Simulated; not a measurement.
# Ca4AuCd3 at 2 levels of theory: results, times and hardware

The system is a crystal of composition Ca4AuCd3. A run at the r²SCAN level (8 atoms, 10×10×4 k mesh) finished in 79 s, on 2 threads of an Intel Xeon Platinum 8259CL (Cascade Lake).

Cell: 8 atoms, space group P4/mmm, edges of 3.892, 3.892 and 14.441 Å, angles of 90°, 27.34 Å³ per atom. Single points with forces, stress, Bader charges and fields on a grid, computed with an electronic-structure code. Settings: plane waves to 500 eV with PAW; a 10×10×4 k mesh; no spin polarisation. Hardware for each run: 2 threads of an Intel Xeon Platinum 8259CL (Cascade Lake).

| Method | Gap (eV) | Pressure (GPa) | Largest force (eV/Å) | Wall time |
| --- | --- | --- | --- | --- |
| PBE | none | −0.1 | 0.084 | 61 s |
| r²SCAN | none | −1.1 | 0.099 | 79 s |

No cost ratio is given, since the runs differ in settings.

The r²SCAN run was launched with `dft run input.yaml --threads 2 --pin off --max-ram 4096MiB --backend cpu --events-out ev --progress --plain --runs-dir out`.

Each time is the wall time of a single run on a host shared with other jobs, which makes it rough. The times of the program are those of a development build of December 2026. The results hold for the settings shown, and need not be converged.
